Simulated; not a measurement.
# What PBE and r²SCAN cost for EuLaAl4

The system is a crystal of composition EuLaAl4. A relaxation of cell and atoms at the r²SCAN level (6 atoms, 8×8×8 k mesh) took 55 s, on 8 threads of an Arm Neoverse V1. Every run below took under a minute.

Starting cell: 6 atoms, space group F-43m, edges of 5.736 Å, angles of 60°, 22.24 Å³ per atom. Relaxations of cell and atoms, computed with an electronic-structure code. Further output: populations and fields on a grid. Settings: an 8×8×8 k mesh; spin-polarised.

| Method | Basis | Relaxed volume (Å³/atom) | Gap (eV) | Net moment (μB) | Wall time | Hardware |
| --- | --- | --- | --- | --- | --- | --- |
| PBE | PAW, 420 eV | 22.07 | none | 7.10 | 9.3 s | 8 threads, Intel Xeon 6975P-C (Granite Rapids) |
| PBEsol | PAW, 420 eV | 21.31 | none | 7.10 | 12 s | 8 threads, Intel Xeon 6975P-C (Granite Rapids) |
| r²SCAN | PAW, 500 eV | 21.96 | none | 7.13 | 55 s | 8 threads, Arm Neoverse V1 |

No ratio to PBE is drawn for r²SCAN, since the runs differ in hardware and settings.

The r²SCAN run was launched with `dft run input.yaml --threads 8 --pin off --max-ram 14336MiB --backend cpu --events-out ev --progress --plain --runs-dir out`.

Each time is the wall time of a single run on a shared host, where other jobs can slow it. The times of the program are those of a development build of December 2026. Some runs may not have reached the lowest state. Results belong to these settings; their convergence is not shown here.
